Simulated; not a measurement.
# C6H3NO2: results and run times by method

C6H3NO2 (SMILES N#Cc1ccc(C=O)o1) has 12 atoms, and is taken here as neutral and with spin multiplicity 1. A run at the CCSD(T)/def2-SVP level (141 basis functions) needed 89 s, on 2 threads of an Intel Xeon at 2.5 GHz (Skylake/Cascade Lake).

Neighbour distances: C–O 1.22 to 1.37 Å, C–N 1.17 Å, C–C 1.39 to 1.47 Å, C–H 1.09 to 1.13 Å. Single points, computed with an electronic-structure code. Hardware for each run: 2 threads of an Intel Xeon at 2.5 GHz (Skylake/Cascade Lake).
- MP2 (def2-TZVPP, 321 functions; 9 frozen orbitals): 32 s; energy −434.80822 hartree, correlation energy −1.57368 hartree
- CCSD(T) (def2-SVP, 141 functions; 9 frozen orbitals): 89 s; energy −434.10019 hartree, correlation energy −1.36499 hartree

No cost ratio is given, since the runs differ in settings.

Another geometry was used too. Neighbour distances: C–O 1.20 to 1.35 Å, C–N 1.15 Å, C–C 1.38 to 1.45 Å, C–H 1.07 to 1.11 Å. Single point, computed with an electronic-structure code. Settings: def2-SVP (141 functions); no search from other starts. r²SCAN-D4 took 4.2 s on 2 threads of an Intel Xeon at 2.5 GHz (Skylake/Cascade Lake). Result: energy −435.02969 hartree, HOMO–LUMO gap 3.24 eV.

The CCSD(T)/def2-SVP run was launched with `dft run input.yaml --threads 2 --pin off --max-ram 5220MiB --events-out events.jsonl --progress --plain --runs-dir runs`.

Each time is the wall time of a single run on a host shared with other jobs, which makes it rough. The program was a development build of December 2026, and later builds may differ in speed. Unless noted, its times include a search for a lower state from other starts. Results belong to these settings; their convergence is not shown here.
